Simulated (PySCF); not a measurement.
Timings for C2H8N2OSi: PBE, B3LYP and more

C2H8N2OSi (SMILES CC(=O)[SiH](N)N) has 14 atoms, and is taken here as neutral and with spin multiplicity 1. An NMR calculation at the B3LYP/pcSseg-1 level (149 basis functions) took 24 s in PySCF, on 1 thread of an Arm Neoverse N1. Every run below took under a minute.

Neighbour distances include: Si–N 1.71 to 1.73 Å, Si–C 1.94 Å, C–O 1.22 Å, C–C 1.50 Å. NMR calculations, computed with PySCF 2.14.0 (with in-house routines). Settings: density fitting. Hardware for each run: 1 thread of an Arm Neoverse N1.

Method  Basis                     Mean C shielding (ppm)  Mean H shielding (ppm)  HOMO–LUMO gap (eV)  Wall time  Notes
KT2     pcSseg-1 (149 functions)  53.3                    29.16                   3.22                34 s
PBE     pcSseg-1 (149 functions)  40.1                    29.18                   3.02                33 s
B3LYP   pcSseg-1 (149 functions)  37.9                    29.41                   5.14                24 s
PBE0    cc-pVDZ (128 functions)   60.8                    29.53                   5.57                24 s       also field gradients

On like hardware and at like settings, B3LYP/pcSseg-1 took about 0.72 times as long as PBE/pcSseg-1. A ratio under one can come from fewer iterations or a quieter host. No ratio to PBE/pcSseg-1 is drawn for PBE0/cc-pVDZ, since the runs differ in settings.

Each time is the wall time of a single run on a host shared with other jobs, which makes it rough. Results belong to these settings; their convergence is not shown here.
